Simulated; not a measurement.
# What PBE and B3LYP cost for PdAu

The system is a crystal of composition PdAu. A relaxation of cell and atoms at the B3LYP level (2 atoms, 6×6×6 k mesh) needed 5.6 min, on one NVIDIA H100 GPU and 2 threads of an AMD EPYC 7R13 (Zen 3).

Starting cell: 2 atoms, space group R-3m, edges of 4.897 Å, angles of 33.9°, 16.25 Å³ per atom. Relaxations of cell and atoms, run with an electronic-structure code. Settings: no spin polarisation.
- PBE (plane waves to 420 eV with PAW; 6×6×6 mesh): 6.3 s on 1 thread of an Arm Neoverse V2; relaxed volume 16.59 Å³/atom, no gap
- r²SCAN (plane waves to 500 eV with PAW; 14×14×14 mesh): 85 s on 1 thread of an Arm Neoverse V1; relaxed volume 16.19 Å³/atom, no gap
- B3LYP (plane waves to 420 eV with PAW; 6×6×6 mesh): 5.6 min on one NVIDIA H100 GPU and 2 threads of an AMD EPYC 7R13 (Zen 3); relaxed volume 17.25 Å³/atom, no gap
- HSE06 (plane waves to 420 eV with PAW; 6×6×6 mesh): 3.8 min on one NVIDIA H100 GPU and 2 threads of an AMD EPYC 7R13 (Zen 3); relaxed volume 16.18 Å³/atom, no gap
- PBE0 (plane waves to 420 eV with PAW; 6×6×6 mesh): 95 s on one NVIDIA H100 GPU and 2 threads of an AMD EPYC 7R13 (Zen 3); relaxed volume 16.21 Å³/atom, no gap

No ratio to PBE is drawn for the higher levels, since the runs differ in hardware and settings. The cell relaxes to 17.25 Å³ per atom with B3LYP, against 16.59 with PBE.

The r²SCAN run was launched with `dft run input.yaml --threads 1 --pin off --max-ram 3072MiB --backend cpu --events-out ev --progress --plain --runs-dir out`.

Each time is the wall time of a single run on a host shared with other jobs, which makes it rough. Other jobs may have used the GPU too. The program was a development build of December 2026, and later builds may differ in speed. Results belong to these settings; their convergence is not shown here.
